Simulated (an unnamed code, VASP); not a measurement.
# What HSE06 cost for Ti3Al

The system is a crystal of composition Ti3Al. A run at the HSE06 level (4 atoms, 6×6×6 k mesh) needed 19 s in the unnamed code, on 4 threads of an Intel Xeon 6975P-C (Granite Rapids).

Cell: 4 atoms, space group Fm-3m, edges of 4.504 Å, angles of 60°, 16.15 Å³ per atom. Single points with forces and stress, computed with the unnamed code. Settings: no spin polarisation.
- PBEsol (plane waves to 420 eV with PAW (an earlier set); 4×4×4 mesh): 1.3 s on 2 threads of an Intel Xeon at 2.3 GHz; no gap, pressure 0.2 GPa
- r²SCAN (plane waves to 500 eV with PAW (an earlier set); 12×12×12 mesh): 7.6 s on 2 threads of an Intel Xeon at 2.3 GHz; no gap, pressure 3.3 GPa
- HSE06 (plane waves to 420 eV with PAW (an earlier set); 6×6×6 mesh): 19 s on 4 threads of an Intel Xeon 6975P-C (Granite Rapids); no gap, pressure 2.7 GPa

No ratio to PBEsol is drawn for r²SCAN or HSE06, since the runs differ in hardware or settings.

Starting cell: 4 atoms, space group Fm-3m, edges of 4.570 Å, angles of 60°, 16.88 Å³ per atom. Relaxations of cell and atoms, computed with VASP 6.6.1. Settings: plane waves to 600 eV with PAW (Al, Ti_sv); a 12×12×12 k mesh; no spin polarisation.
- PBE: relaxed volume 16.70 Å³/atom, no gap
- r²SCAN: relaxed volume 16.62 Å³/atom, no gap

The cell relaxes to 16.62 Å³ per atom with r²SCAN, against 16.70 with PBE.

The HSE06 run was launched with `dft run input.yaml --threads 4 --pin off --max-ram 10240MiB --backend cpu --events-out ev --progress --plain --runs-dir out`.

Each time is the wall time of a single run on a shared host, where other jobs can slow it. The times of the unnamed code are those of a development build of December 2026. Results belong to these settings; their convergence is not shown here.
